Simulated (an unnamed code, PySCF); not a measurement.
# How long does B2PLYP take for InHOBrCl?

InHOBrCl (SMILES [OH][In]([Cl])[Br]) has 5 atoms, and is taken here as neutral and with spin multiplicity 3, which need not be its ground state. A run at the B2PLYP/3-21G level (80 basis functions) needed 22 s in the unnamed code, on 1 thread of an Intel Xeon Platinum 8488C (Sapphire Rapids).

Neighbour distances: In–Br 2.43 Å, In–Cl 2.31 Å, In–O 1.96 Å, O–H 0.96 Å. Single point, run with the unnamed code. Settings: 3-21G (80 functions); unrestricted. B2PLYP (33 frozen orbitals) took 22 s on 1 thread of an Intel Xeon Platinum 8488C (Sapphire Rapids). Result: energy −8811.33939 hartree.

The geometry is the same as above. Single point, computed with PySCF 2.14.0. Settings: x2c-TZVPPall (195 functions); unrestricted; sfX2C; HF. Result: energy −9019.22080 hartree, dipole 4.83 D.

The B2PLYP/3-21G run was launched with `dft run molecule.yaml --threads 1 --pin off --max-ram 2610MiB --events-out events.jsonl --progress --plain --runs-dir runs`.

Times are wall-clock times, each measured once on a shared host, where other jobs can slow it. The unnamed code was a development build of December 2026, and later builds may differ in speed. Unless noted, its times include a search for a lower state from other starts. Results belong to these settings; their convergence is not shown here.
